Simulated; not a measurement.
CH6AlBGe: results and run times by method

CH6AlBGe has 10 atoms, and is taken here as neutral and with spin multiplicity 1. A run at the CCSD(T)/def2-SVP level (108 basis functions) finished in 4.8 s, on 2 threads of an Intel Xeon 6975P-C (Granite Rapids). Every run below took under ten seconds.

Neighbour distances include: Al–Ge 2.35 Å, Ge–C 2.00 Å, Al–C 2.14 Å, Al–B 2.18 Å. Single points, computed with an electronic-structure code. Each one ran with 2 threads of an Intel Xeon 6975P-C (Granite Rapids).

Method   Basis                       Energy (hartree)  Correlation energy (hartree)  HOMO–LUMO gap (eV)  Dipole (D)  Wall time  Notes
PBE0     def2-TZVPD (225 functions)  −2385.52473       –                             5.15                0.60        4.8 s      also forces
MP2      def2-TZVPP (236 functions)  −2383.92713       −0.61838                      –                   –           3.6 s      16 frozen orbitals
CCSD(T)  def2-SVP (108 functions)    −2383.47726       −0.58806                      –                   –           4.8 s      16 frozen orbitals

No ratio to PBE0/def2-TZVPD is drawn for MP2/def2-TZVPP or CCSD(T)/def2-SVP, since the runs differ in settings.

The CCSD(T)/def2-SVP run was launched with:
    dft run input.yaml --threads 2 --pin off --max-ram 4350MiB --events-out events.jsonl --progress --plain --runs-dir runs

Each time is the wall time of a single run on a shared host, where other jobs can slow it. The program was a development build of December 2026, and later builds may differ in speed. Unless noted, its times include a search for a lower state from other starts. Results belong to these settings; their convergence is not shown here.
